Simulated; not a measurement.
# What PBE and RPA@PBE cost for NaSn6

NaSn6 has 7 atoms, and is taken here with a charge of −1 and with spin multiplicity 1. A run at the RPA@PBE/def2-SVPD level (210 basis functions) needed 25 s, on 4 threads of an Arm Neoverse V1, building on an earlier run.

Neighbour distances: Sn–Sn 2.80 to 3.36 Å, Na–Sn 3.18 to 3.28 Å. Single points, run with an electronic-structure code. Settings: no search from other starts; core potential; started from an earlier run. Hardware for each run: 4 threads of an Arm Neoverse V1.

| Method | Basis | Energy (hartree) | Correlation energy (hartree) | HOMO–LUMO gap (eV) | Wall time | Notes |
| --- | --- | --- | --- | --- | --- | --- |
| PBE-D4 | def2-TZVPD (371 functions) | −1448.37607 | – | 0.95 | 17 s | also forces |
| B97M-V | def2-TZVPD (371 functions) | −1448.37314 | – | 1.04 | 61 s |  |
| r²SCAN-D4 | def2-TZVPD (371 functions) | −1448.92013 | – | 1.08 | 31 s |  |
| BHLYP-D4 | def2-TZVPD (371 functions) | −1448.03109 | – | 3.08 | 38 s |  |
| PBE0-D4 | def2-TZVPD (371 functions) | −1448.41660 | – | 2.04 | 44 s |  |
| r²SCAN0-D4 | def2-TZVPD (371 functions) | −1448.73858 | – | 2.12 | 53 s |  |
| MP2 | def2-SVPD (210 functions) | −1442.84154 | −0.72727 | – | 15 s | 25 frozen orbitals |
| RPA@PBE | def2-SVPD (210 functions) | −1443.11141 | −1.07661 | – | 25 s | 25 frozen orbitals |

No ratio to PBE-D4/def2-TZVPD is drawn for the higher levels, since the runs differ in settings.

The RPA@PBE/def2-SVPD run was launched with `dft run in.yaml --threads 4 --pin off --events-out ev --progress --plain --max-ram 4787MiB`.

Each time is the wall time of a single run on a host shared with other jobs, which makes it rough. The times of the program are those of a development build of December 2026. The results hold for the settings shown, and need not be converged.
